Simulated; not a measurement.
# The cost of calculations on LuPd2Zn

The system is a crystal of composition LuPd2Zn. A relaxation of cell and atoms at the r²SCAN level (4 atoms, 12×12×12 k mesh) finished in 3.5 min, on 1 thread of an Arm Neoverse V1. Every run below took under five minutes.

Starting cell: 4 atoms, space group Fm-3m, edges of 4.628 Å, angles of 60°, 17.53 Å³ per atom. Relaxations of cell and atoms, computed with an electronic-structure code. Settings: a 12×12×12 k mesh; no spin polarisation.

| Method | Basis | Relaxed volume (Å³/atom) | Gap (eV) | Wall time | Hardware |
| --- | --- | --- | --- | --- | --- |
| PBE | PAW, 420 eV | 17.50 | none | 59 s | 1 thread, Arm Neoverse V2 |
| r²SCAN | PAW, 500 eV | 16.94 | none | 3.5 min | 1 thread, Arm Neoverse V1 |

No cost ratio is given, since the runs differ in hardware and settings.

The r²SCAN run was launched with `dft run input.yaml --threads 1 --pin off --max-ram 2560MiB --backend cpu --events-out ev --progress --plain --runs-dir out`.

Each time is the wall time of a single run on a shared host, where other jobs can slow it. The times of the program are those of a development build of December 2026. The results hold for the settings shown, and need not be converged.
